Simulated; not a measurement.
# What r²SCAN and PBE0 cost for AlH3O2

AlH3O2 (SMILES [OH][AlH][OH]) has 6 atoms, and is taken here as neutral and with spin multiplicity 3, which need not be its ground state. A run at the PBE0/def2-TZVPD level (150 basis functions) took 20 s, on 2 threads of an Arm Neoverse V2. Every run below took under a minute.

Neighbour distances: Al–O 1.70 Å, Al–H 1.57 Å, O–H 0.96 Å. Single point, computed with an electronic-structure code. Settings: def2-TZVPD (150 functions); unrestricted. PBE0 took 20 s on 2 threads of an Arm Neoverse V2. Result: energy −394.33849 hartree.

Another geometry was used too. Neighbour distances: Al–O 1.64 Å, Al–H 1.49 Å, O–H 0.95 Å. Single point, run with an electronic-structure code. Settings: def2-SVP (61 functions); unrestricted; no search from other starts. r²SCAN-D4 took 2.1 s on 2 threads of an Arm Neoverse V2. Result: energy −394.22964 hartree.

The PBE0/def2-TZVPD run was launched with `dft run input.yaml --threads 2 --pin off --max-ram 5220MiB --events-out events.jsonl --progress --plain --runs-dir runs`.

Each time is the wall time of a single run on a host shared with other jobs, which makes it rough. The times of the program are those of a development build of December 2026. Unless noted, its times include a search for a lower state from other starts. The results hold for the settings shown, and need not be converged.
